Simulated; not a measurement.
# How long does r²SCAN take for IrTl3?

The system is a periodic cell of composition IrTl3. A run at the r²SCAN level (4 atoms, 6×6×6 k mesh) needed 15 s, on 1 thread of an Intel Xeon Platinum 8375C (Ice Lake). Every run below took under five minutes.

Cell: 4 atoms, edges of 5.336 Å, angles of 89.9°, 37.98 Å³ per atom. Single points with forces and stress, run with an electronic-structure code. Settings: a 6×6×6 k mesh; no spin polarisation. Hardware for each run: 1 thread of an Intel Xeon Platinum 8375C (Ice Lake).
- PBE (plane waves to 420 eV with PAW; also bands on a path, DOS, Bader charges, populations and fields on a grid): 83 s; no gap, pressure 0.0 GPa
- r²SCAN (plane waves to 500 eV with PAW): 15 s; no gap, pressure −1.7 GPa

No ratio is drawn from the two times, since the runs differ in settings.

The r²SCAN run was launched with `dft run input.yaml --threads 1 --pin off --max-ram 2560MiB --backend cpu --events-out ev --progress --plain --runs-dir out`.

Each time is the wall time of a single run on a shared host, where other jobs can slow it. The times of the program are those of a development build of December 2026. Results belong to these settings; their convergence is not shown here.
